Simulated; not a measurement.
# The cost of calculations on Si2Te

Si2Te has 3 atoms, and is taken here as neutral and with spin multiplicity 1. A run at the CCSD(T)/def2-TZVPD level (145 basis functions) took 8.0 s, on one NVIDIA H100 GPU and 2 threads of an AMD EPYC 7R13 (Zen 3), building on an earlier run. Every run below took under ten seconds.

Neighbour distances: Si–Te 2.48 Å, Si–Si 2.40 Å. Single points, run with an electronic-structure code. Settings: no search from other starts.

| Method | Basis | Energy (hartree) | Correlation energy (hartree) | HOMO–LUMO gap (eV) | Dipole (D) | Wall time | Hardware | Notes |
| --- | --- | --- | --- | --- | --- | --- | --- | --- |
| PBE-D4 | def2-TZVP (124 functions) | −846.72052 | – | 0.99 | – | 1.0 s | 2 threads, AMD EPYC 7R13 (Zen 3) | core potential; started from an earlier run |
| revPBE-D4 | def2-TZVP (124 functions) | −846.95122 | – | 1.01 | – | 1.0 s | 2 threads, AMD EPYC 7R13 (Zen 3) | core potential; started from an earlier run |
| r²SCAN-D4 | def2-TZVP (124 functions) | −847.05473 | – | 1.17 | 0.29 | 2.3 s | 2 threads, AMD EPYC 7R13 (Zen 3) | core potential; started from an earlier run; also forces |
| HF | STO-3G (45 functions) | −7118.29562 | – | 9.25 | – | 0.30 s | 2 threads, AMD EPYC 7R13 (Zen 3) |  |
| B3LYP-D4 | def2-TZVP (124 functions) | −847.13704 | – | 2.31 | – | 1.5 s | 2 threads, AMD EPYC 7R13 (Zen 3) | core potential; started from an earlier run |
| HSE06-D4 | def2-TZVP (124 functions) | −846.76681 | – | 1.87 | – | 1.7 s | 2 threads, AMD EPYC 7R13 (Zen 3) | core potential; started from an earlier run |
| ωB97X-V | def2-TZVP (124 functions) | −846.87976 | – | 6.65 | – | 3.7 s | 2 threads, AMD EPYC 7R13 (Zen 3) | core potential; started from an earlier run |
| MP2 | def2-TZVP (124 functions) | −845.50814 | −0.65421 | – | – | 1.8 s | 2 threads, AMD EPYC 7R13 (Zen 3) | 14 frozen orbitals; core potential; started from an earlier run |
| RPA@PBE | def2-TZVP (124 functions) | −845.73945 | −0.92331 | – | – | 2.6 s | 2 threads, AMD EPYC 7R13 (Zen 3) | 14 frozen orbitals; core potential; started from an earlier run |
| CCSD(T) | def2-TZVPP (134 functions) | −845.53092 | −0.67682 | – | – | 7.0 s | 2 threads, AMD EPYC 7R13 (Zen 3) | 14 frozen orbitals; core potential; started from an earlier run |
| CCSD(T) | def2-TZVPD (145 functions) | −845.53158 | −0.67682 | – | – | 8.0 s | 1 × NVIDIA H100 + 2 threads, AMD EPYC 7R13 (Zen 3) | 14 frozen orbitals; core potential; started from an earlier run |

No ratio to PBE-D4/def2-TZVP is drawn for the higher levels, because of different hardware or settings or a start from an earlier run.

The CCSD(T)/def2-TZVPD run was launched with `dft run in.yaml --threads 2 --pin off --events-out ev --progress --plain --max-ram 32768MiB --backend cuda --devices 0, --max-vram 18GiB`.

Each time is the wall time of a single run on a host shared with other jobs, which makes it rough. Other jobs may have used the GPU too. The times of the program are those of a development build of December 2026. The results hold for the settings shown, and need not be converged.
